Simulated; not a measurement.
# In4N4H14: results and run times by method

In4N4H14 has 22 atoms, and is taken here as neutral and with spin multiplicity 1. A run at the PBE0-D4/def2-TZVP level (408 basis functions) finished in 8.0 s, on one NVIDIA H100 GPU and 2 threads of an AMD EPYC 7R13 (Zen 3), building on an earlier run. Every run below took under ten seconds.

Neighbour distances: In–N 2.19 to 2.30 Å, In–H 1.74 to 1.75 Å, N–H 1.03 to 1.04 Å. Single points, computed with an electronic-structure code. Settings: def2-TZVP (408 functions); no search from other starts; density fitting; core potential; started from an earlier run. Each run used one NVIDIA H100 GPU and 2 threads of an AMD EPYC 7R13 (Zen 3).

| Method | Energy (hartree) | HOMO–LUMO gap (eV) | Dipole (D) | Wall time | Notes |
| --- | --- | --- | --- | --- | --- |
| PBE-D4 | −987.89844 | 4.13 | – | 6.0 s |  |
| r²SCAN-D4 | −988.33193 | 4.72 | 5.04 | 8.5 s | also forces |
| PBE0-D4 | −987.91390 | 6.10 | – | 8.0 s |  |

No ratio to PBE-D4 is drawn for r²SCAN-D4 or PBE0-D4, because of different settings or a start from an earlier run.

The PBE0-D4 run was launched with `dft run in.yaml --threads 2 --pin off --events-out ev --progress --plain --max-ram 32768MiB --backend cuda --devices 0, --max-vram 18GiB`.

Each time is the wall time of a single run on a shared host, where other jobs can slow it. Other jobs may have used the GPU too. The program was a development build of December 2026, and later builds may differ in speed. The results hold for the settings shown, and need not be converged.
